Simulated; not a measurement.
Pd2Te3I2: results and run times by method

The system is a crystal of composition Pd2Te3I2. A run at the r²SCAN level (7 atoms, 12×12×4 k mesh) took 2.0 min, on 1 thread of an Intel Xeon Platinum 8488C (Sapphire Rapids). Every run below took under five minutes.

Cell: 7 atoms, space group P3m1, edges of 4.266, 4.266 and 12.697 Å, angles of 90°, 90° and 120°, 28.59 Å³ per atom. Single points with forces and stress, run with an electronic-structure code. Settings: no spin polarisation. Each one ran with 1 thread of an Intel Xeon Platinum 8488C (Sapphire Rapids).

Method  Basis        k mesh   Gap (eV)  Pressure (GPa)  Largest force (eV/Å)  Wall time
PBE     PAW, 420 eV  6×6×2    none      0.0             0.033                 11 s
r²SCAN  PAW, 500 eV  12×12×4  none      −0.6            0.133                 2.0 min

No cost ratio is given, since the runs differ in settings.

The r²SCAN run was launched with:
    dft run input.yaml --threads 1 --pin off --max-ram 2560MiB --backend cpu --events-out ev --progress --plain --runs-dir out

Times are wall-clock times, each measured once on a host shared with other jobs, which makes it rough. The program was a development build of December 2026, and later builds may differ in speed. Results belong to these settings; their convergence is not shown here.
